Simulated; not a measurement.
The cost of calculations on TiSi18N24

The system is a supercell of composition TiSi18N24 with a charge of +2 per cell. A run at the HSE06 level (43 atoms, 1×1×1 shifted k mesh) finished in 22 s, on one NVIDIA H100 GPU and 2 threads of an AMD EPYC 7R13 (Zen 3). Every run below took under a minute.

Cell: 43 atoms, edges of 7.663, 7.663 and 8.778 Å, angles of 90°, 90° and 120°, 10.38 Å³ per atom. Single points with forces, computed with an electronic-structure code. Settings: no spin polarisation. Hardware for each run: one NVIDIA H100 GPU and 2 threads of an AMD EPYC 7R13 (Zen 3).

Method  Basis                         k mesh         Gap (eV)  Largest force (eV/Å)  Wall time
PBE     PAW (an earlier set), 420 eV  2×2×2 shifted  0.01      0.159                 4.8 s
r²SCAN  PAW (an earlier set), 500 eV  1×1×1 shifted  none      0.078                 4.9 s
HSE06   PAW (an earlier set), 420 eV  1×1×1 shifted  2.25      0.126                 22 s

No ratio to PBE is drawn for r²SCAN or HSE06, since the runs differ in settings.

Times are wall-clock times, each measured once on a shared host, where other jobs can slow it. Other jobs may have used the GPU too. The times of the program are those of a development build of December 2026. Gaps lie between the cell's highest filled and lowest empty level on the k mesh. The 1×1×1 mesh is coarse, and a denser one would cost more. The results hold for the settings shown, and need not be converged.
